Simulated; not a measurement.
# The cost of calculations on MoSi127C128

The system is a supercell of composition MoSi127C128 with a charge of −1 per cell. A run at the HSE06 level (256 atoms, 1×1×1 shifted k mesh) needed 6.7 min, on one NVIDIA GB200 GPU and 8 threads of an Arm Neoverse V2. Every run below took under ten minutes.

Cell: 256 atoms, edges of 12.312, 10.663 and 20.152 Å, angles of 90°, 10.33 Å³ per atom. Single point with forces, populations and analysis of states, computed with an electronic-structure code. Settings: plane waves to 420 eV with PAW; a 1×1×1 shifted k mesh; spin-polarised; symmetry off. HSE06 took 6.7 min on one NVIDIA GB200 GPU and 8 threads of an Arm Neoverse V2. Result: largest force 0.452 eV/Å.

At one k point in this cell, the results of HSE06 may be off.

Starting cell: 256 atoms, edges of 12.312, 10.663 and 20.152 Å, angles of 90°, 10.33 Å³ per atom. Its atoms' positions may differ from those above. Relaxation of the atoms, computed with an electronic-structure code. Further output: populations. Settings: plane waves to 420 eV with PAW; a 1×1×1 shifted k mesh; spin-polarised; symmetry off. PBEsol took 32 s on one NVIDIA GB200 GPU and 8 threads of an Arm Neoverse V2. Result: gap 0.26 eV, net moment 1.00 μB.

The HSE06 run was launched with `dft run in.yaml --threads 8 --pin off --max-ram 118750MiB --runs-dir r --events-out ev --progress --plain --backend cuda --devices 0, --max-vram 170GiB`.

Each time is the wall time of a single run on a shared host, where other jobs can slow it. Other jobs may have used the GPU too. The program was a development build of December 2026, and later builds may differ in speed. With spin, its times can include a search for a lower state. Gaps lie between the cell's highest filled and lowest empty level on the k mesh. The results hold for the settings shown, and need not be converged.
